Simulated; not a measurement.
# How long does CCSD(T) take for CH2S2Si?

CH2S2Si has 6 atoms, and is taken here as neutral and with spin multiplicity 1. A run at the CCSD(T)/def2-TZVPP level (185 basis functions) finished in 73 s, on 2 threads of an Arm Neoverse N1.

Neighbour distances include: S–S 1.91 Å, C–S 1.63 Å, Si–C 1.87 Å, Si–H 1.53 Å. Single points, computed with an electronic-structure code. Settings: def2-TZVPP (185 functions). Hardware for each run: 2 threads of an Arm Neoverse N1.
- PBE-D4: 4.6 s; energy −1124.62577 hartree
- r²SCAN-D4: 9.5 s; energy −1125.04576 hartree
- B3LYP-D4: 5.5 s; energy −1125.21466 hartree
- PBE0-D4: 6.0 s; energy −1124.70484 hartree, HOMO–LUMO gap 3.02 eV
- ωB97M-V: 16 s; energy −1125.06595 hartree
- CCSD(T) (16 frozen orbitals): 73 s; energy −1123.66415 hartree, correlation energy −0.69652 hartree

At the same numerical settings on the same kind of machine, r²SCAN-D4 took about 2.1 times as long as PBE-D4, ωB97M-V about 3.5 times and CCSD(T) about 16 times.

The CCSD(T) run was launched with `dft run in.yaml --threads 2 --pin off --events-out ev --progress --plain --max-ram 4352MiB`.

Times are wall-clock times, each measured once on a shared host, where other jobs can slow it. The program was a development build of December 2026, and later builds may differ in speed. Unless noted, its times include a search for a lower state from other starts. The results hold for the settings shown, and need not be converged.
